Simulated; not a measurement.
# SnSiHClF2 at 2 levels of theory: results, times and hardware

SnSiHClF2 (SMILES [H][Sn]([F])=[Si](F)Cl) has 6 atoms, and is taken here as neutral and with spin multiplicity 1. A run at the r²SCAN-D4/def2-SVP level (95 basis functions) took 1.9 s, on 1 thread of an Intel Xeon 6975P-C (Granite Rapids). Every run below took under ten seconds.

Neighbour distances include: Sn–Si 2.88 Å, Sn–F 2.09 Å, Si–Cl 1.99 Å, Si–F 1.64 Å. Single points, run with an electronic-structure code. Each run used 1 thread of an Intel Xeon 6975P-C (Granite Rapids).

| Method | Basis | Energy (hartree) | HOMO–LUMO gap (eV) | Wall time | Notes |
| --- | --- | --- | --- | --- | --- |
| r²SCAN-D4 | def2-SVP (95 functions) | −1163.87531 | 1.51 | 1.9 s | no search from other starts; core potential |
| HF | STO-3G (56 functions) | −6900.05839 | – | 0.72 s |  |

No ratio is drawn from the two times, since the runs differ in settings.

The r²SCAN-D4/def2-SVP run was launched with `dft run input.yaml --threads 1 --pin off --max-ram 2610MiB --events-out events.jsonl --progress --plain --runs-dir runs`.

Times are wall-clock times, each measured once on a host shared with other jobs, which makes it rough. The program was a development build of December 2026, and later builds may differ in speed. Unless noted, its times include a search for a lower state from other starts. Results belong to these settings; their convergence is not shown here.
